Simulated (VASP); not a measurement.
# Be2Ag: results and run times by method

The system is a periodic cell of composition Be2Ag. A run at the r²SCAN level (6 atoms, 5×5×5 k mesh) needed 2.3 min in VASP, with 1 MPI rank on an Intel Xeon 6975P-C (Granite Rapids). Every run below took under five minutes.

Cell: 6 atoms, space group P1, edges of 4.610, 4.533 and 4.573 Å, angles of 60.5°, 60.4° and 57.9°, 11.15 Å³ per atom. Single points with forces and stress, run with VASP 6.6.1. Settings: plane waves to 520 eV with PAW (Ag, Be); a 5×5×5 k mesh. Each one ran with 1 MPI rank on an Intel Xeon 6975P-C (Granite Rapids).

| Method | Gap (eV) | Pressure (GPa) | Largest force (eV/Å) | Wall time | Notes |
| --- | --- | --- | --- | --- | --- |
| PBEsol | none | 2.5 | 2.956 | 2.0 min | spin-polarised; also populations |
| r²SCAN | none | 5.3 | 3.055 | 2.3 min | no spin polarisation |

No cost ratio is given, since the runs differ in settings. The forces show that the atoms are well away from equilibrium. The time of r²SCAN includes a first step with PBE, which took 41 s.

Each step of the r²SCAN run was launched with `mpirun -np 1 vasp_std > vasp.out`.

Times are wall-clock times, each measured once on a shared host, where other jobs can slow it. The results hold for the settings shown, and need not be converged.
